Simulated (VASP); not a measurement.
# How long does r²SCAN take for BeH2?

The system is a crystal of composition BeH2. A run at the r²SCAN level (18 atoms, 6×6×6 k mesh) needed 5.4 min in VASP, with 1 MPI rank on an Intel Xeon Platinum 8259CL (Cascade Lake). Every run below took under ten minutes.

Cell: 18 atoms, space group I-43m, edges of 6.201 Å, angles of 109.5°, 10.20 Å³ per atom. Single points with forces and stress, run with VASP 6.6.1. Settings: a 6×6×6 k mesh; no spin polarisation.

| Method | Basis | Gap (eV) | Pressure (GPa) | Largest force (eV/Å) | Wall time | Hardware |
| --- | --- | --- | --- | --- | --- | --- |
| PBE | PAW (Be, H), 520 eV | 5.30 | 0.0 | 0.015 | 1.9 min | 1 MPI rank, Intel Xeon Platinum 8259CL (Cascade Lake) |
| revPBE | PAW (Be, H), 600 eV | 5.45 | 1.0 | 0.029 | 84 s | 1 MPI rank, AMD EPYC (Zen 5) |
| r²SCAN | PAW (Be, H), 520 eV | 5.78 | −0.4 | 0.038 | 5.4 min | 1 MPI rank, Intel Xeon Platinum 8259CL (Cascade Lake) |

On like hardware and at like settings, r²SCAN took about 2.8 times as long as PBE. The gap is 0.48 eV wider with r²SCAN than with PBE. The time of r²SCAN includes a first step with PBE, which took 98 s.

Each step of the r²SCAN run was launched with `mpirun -np 1 vasp_std > vasp.out`.

Each time is the wall time of a single run on a host shared with other jobs, which makes it rough. Gaps are read on the k mesh, which can miss the band edges. The results hold for the settings shown, and need not be converged.
